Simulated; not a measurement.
# In3As2N: results and run times by method

The system is a crystal of composition In3As2N. A run at the HSE06 level (6 atoms, 4×4×4 k mesh) took 80 s, on 4 threads of an Arm Neoverse V1. Every run below took under five minutes.

Cell: 6 atoms, space group Imm2, edges of 7.050 Å, angles of 146.7°, 59.2° and 132.6°, 23.42 Å³ per atom. Single points with forces and stress, computed with an electronic-structure code. Settings: no spin polarisation.

| Method | Basis | k mesh | Gap (eV) | Pressure (GPa) | Largest force (eV/Å) | Wall time | Hardware | Notes |
| --- | --- | --- | --- | --- | --- | --- | --- | --- |
| PBE | PAW, 420 eV | 6×6×6 | none | 2.4 | 0.072 | 7.4 s | 4 threads, Arm Neoverse V1 |  |
| r²SCAN | PAW, 500 eV | 8×8×8 | none | 0.0 | 0.002 | 31 s | 4 threads, Intel Xeon Platinum 8259CL (Cascade Lake) | also bands on a path |
| HSE06 | PAW, 420 eV | 4×4×4 | none | −0.2 | 0.073 | 80 s | 4 threads, Arm Neoverse V1 |  |

No ratio to PBE is drawn for r²SCAN or HSE06, since the runs differ in hardware or settings.

Starting cell: 6 atoms, space group Imm2, edges of 7.132 Å, angles of 146.7°, 59.3° and 132.4°, 24.27 Å³ per atom. Relaxation of cell and atoms, computed with an electronic-structure code. Settings: plane waves to 500 eV with PAW; an 8×8×8 k mesh; no spin polarisation. r²SCAN took 2.0 min on 4 threads of an Intel Xeon Platinum 8259CL (Cascade Lake). Result: relaxed volume 23.42 Å³/atom, no gap.

The HSE06 run was launched with `dft run input.yaml --threads 4 --pin off --max-ram 4608MiB --backend cpu --events-out ev --progress --plain --runs-dir out`.

Each time is the wall time of a single run on a shared host, where other jobs can slow it. The times of the program are those of a development build of December 2026. The 4×4×4 mesh is coarse, and a denser one would cost more. The results hold for the settings shown, and need not be converged.
